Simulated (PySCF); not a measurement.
# How long does PBE0 take for C7H10O?

C7H10O (SMILES CC1CC=CC(=O)C1) has 18 atoms, and is taken here as neutral and with spin multiplicity 1. An NMR calculation at the PBE0/pcSseg-1 level (186 basis functions) needed 19 s in PySCF, on 1 thread of an Intel Xeon 6975P-C (Granite Rapids).

Neighbour distances: C–O 1.21 Å, C–C 1.33 to 1.53 Å, C–H 1.08 to 1.10 Å. NMR calculations, computed with PySCF 2.14.0 (with in-house routines). Settings: density fitting. Each one ran with 1 thread of an Intel Xeon 6975P-C (Granite Rapids).

| Method | Basis | Mean C shielding (ppm) | Mean H shielding (ppm) | HOMO–LUMO gap (eV) | Wall time | Notes |
| --- | --- | --- | --- | --- | --- | --- |
| OPBE | pcSseg-1 (186 functions) | 99.4 | 28.91 | 3.03 | 30 s |  |
| B3LYP | pcSseg-0 (92 functions) | 95.1 | 30.49 | 5.07 | 7.6 s | also field gradients |
| PBE0 | pcSseg-1 (186 functions) | 94.7 | 28.99 | 5.62 | 19 s | also field gradients |

No ratio to OPBE/pcSseg-1 is drawn for B3LYP/pcSseg-0 or PBE0/pcSseg-1, since the runs differ in settings.

Times are wall-clock times, each measured once on a shared host, where other jobs can slow it. The results hold for the settings shown, and need not be converged.
